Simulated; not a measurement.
# ZnSnSiH4O at 2 levels of theory: results, times and hardware

ZnSnSiH4O has 8 atoms, and is taken here as neutral and with spin multiplicity 1. A run at the r²SCAN-D4/def2-SVP level (109 basis functions) needed 3.0 s, on 2 threads of an Arm Neoverse V2. Every run below took under ten seconds.

Neighbour distances include: Sn–O 2.22 Å, Zn–Si 2.44 Å, Si–O 1.56 Å, Sn–H 1.87 Å. Single points, run with an electronic-structure code. Hardware for each run: 2 threads of an Arm Neoverse V2.
- r²SCAN-D4 (def2-SVP, 109 functions; no search from other starts; core potential): 3.0 s; energy −2360.38695 hartree, HOMO–LUMO gap 2.55 eV
- HF (STO-3G, 63 functions): 7.5 s; energy −8082.19967 hartree

No cost ratio is given, since the runs differ in settings.

The r²SCAN-D4/def2-SVP run was launched with `dft run input.yaml --threads 2 --pin off --max-ram 4350MiB --events-out events.jsonl --progress --plain --runs-dir runs`.

Times are wall-clock times, each measured once on a shared host, where other jobs can slow it. The times of the program are those of a development build of December 2026. Unless noted, its times include a search for a lower state from other starts. The results hold for the settings shown, and need not be converged.
